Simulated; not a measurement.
C6H9NSi: results and run times by method

C6H9NSi (SMILES C=CC1=C[SiH2]C(N)=C1) has 17 atoms, and is taken here as neutral and with spin multiplicity 1. A run at the r²SCAN-D4/def2-SVP level (161 basis functions) finished in 4.2 s, on 2 threads of an Arm Neoverse V2. Every run below took under ten seconds.

Neighbour distances include: Si–C 1.87 to 1.90 Å, C–N 1.37 Å, C–C 1.33 to 1.45 Å, Si–H 1.46 to 1.47 Å. Single points, run with an electronic-structure code. Each run used 2 threads of an Arm Neoverse V2.

Method     Basis                     Energy (hartree)  HOMO–LUMO gap (eV)  Wall time  Notes
r²SCAN-D4  def2-SVP (161 functions)  −577.74646        2.58                4.2 s      no search from other starts
HF         STO-3G (53 functions)     −568.91865        –                   0.34 s

No ratio is drawn from the two times, since the runs differ in settings.

The r²SCAN-D4/def2-SVP run was launched with:
    dft run input.yaml --threads 2 --pin off --max-ram 5220MiB --events-out events.jsonl --progress --plain --runs-dir runs

Times are wall-clock times, each measured once on a shared host, where other jobs can slow it. The program was a development build of December 2026, and later builds may differ in speed. Unless noted, its times include a search for a lower state from other starts. Results belong to these settings; their convergence is not shown here.
